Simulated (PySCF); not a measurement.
# How long does PBE0 take for C2H6NS2?

C2H6NS2 (SMILES CC#N.S.[SH-]) has 11 atoms, and is taken here with a charge of −1 and with spin multiplicity 1. An NMR calculation at the PBE0/pcSseg-2 level (278 basis functions) took 50 s in PySCF, on 1 thread of an Intel Xeon Platinum 8375C (Ice Lake). Every run below took under a minute.

Neighbour distances: C–N 1.16 Å, C–C 1.45 Å, S–H 1.35 to 1.54 Å, C–H 1.10 to 1.11 Å. No bond of normal length joins HS, C2H3N and H2S, which come within 1.83 Å. TDDFT calculation with polarisability, run with PySCF 2.14.0 (with in-house routines). Settings: def2-SVPD (162 functions); density fitting. CAM-B3LYP (6 singlets and 2 triplets) took 22 s on 1 thread of an Intel Xeon Platinum 8375C (Ice Lake). Result: lowest singlet excitation 4.64 eV, HOMO–LUMO gap 7.17 eV.

The geometry is the same as above. NMR calculation with field gradients, run with PySCF 2.14.0 (with in-house routines). Settings: pcSseg-2 (278 functions); density fitting. PBE0 took 50 s on 1 thread of an Intel Xeon Platinum 8375C (Ice Lake). Result: mean C shielding 116.7 ppm, mean H shielding 26.91 ppm, HOMO–LUMO gap 5.45 eV.

Times are wall-clock times, each measured once on a shared host, where other jobs can slow it. Results belong to these settings; their convergence is not shown here.
